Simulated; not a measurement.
# What PBE and CCSD(T) cost for CH5InO2

CH5InO2 has 9 atoms, and is taken here as neutral and with spin multiplicity 1. A run at the CCSD(T)/def2-TZVPP level (213 basis functions) finished in 60 s, on 4 threads of an Intel Xeon Platinum 8488C (Sapphire Rapids). Every run below took under five minutes.

Neighbour distances: In–O 1.85 to 2.51 Å, In–C 2.10 Å, O–H 0.96 to 1.01 Å, C–H 1.09 Å. The geometry need not be a minimum. Single points, run with an electronic-structure code. Settings: core potential. Each one ran with 4 threads of an Intel Xeon Platinum 8488C (Sapphire Rapids).

| Method | Basis | Energy (hartree) | Correlation energy (hartree) | HOMO–LUMO gap (eV) | Wall time | Notes |
| --- | --- | --- | --- | --- | --- | --- |
| LDA | def2-TZVPP (213 functions) | −379.98886 | – | – | 0.70 s |  |
| PBE-D4 | def2-TZVPP (213 functions) | −381.56388 | – | – | 1.0 s |  |
| B97M-V | def2-TZVPP (213 functions) | −381.71694 | – | – | 4.0 s |  |
| r²SCAN-D4 | def2-TZVPP (213 functions) | −381.73966 | – | – | 1.6 s |  |
| B3LYP-D4 | def2-TZVPP (213 functions) | −381.84518 | – | – | 1.4 s |  |
| PBE0-D4 | def2-TZVPP (213 functions) | −381.55301 | – | 5.73 | 1.6 s |  |
| ωB97M-V | def2-TZVPP (213 functions) | −381.63336 | – | – | 3.7 s |  |
| PBE-QIDH | def2-TZVPP (213 functions) | −381.31877 | – | – | 3.0 s | 7 frozen orbitals |
| MP2 | def2-QZVPP (403 functions) | −380.98941 | −1.23345 | – | 11 s | 7 frozen orbitals |
| RPA@PBE | def2-TZVPP (213 functions) | −381.16840 | −1.48895 | – | 4.0 s | 7 frozen orbitals |
| CCSD(T) | def2-TZVPP (213 functions) | −380.77428 | −1.02976 | – | 60 s | 7 frozen orbitals |

On like hardware and at like settings, PBE-QIDH/def2-TZVPP took about 3.0 times as long as PBE-D4/def2-TZVPP, RPA@PBE/def2-TZVPP about 4.0 times and CCSD(T)/def2-TZVPP about 60 times. No ratio to PBE-D4/def2-TZVPP is drawn for MP2/def2-QZVPP, since the runs differ in settings.

The CCSD(T)/def2-TZVPP run was launched with `dft run in.yaml --threads 4 --pin off --events-out ev --progress --plain --max-ram 9574MiB`.

Each time is the wall time of a single run on a shared host, where other jobs can slow it. The program was a development build of December 2026, and later builds may differ in speed. Unless noted, its times include a search for a lower state from other starts. Results belong to these settings; their convergence is not shown here.
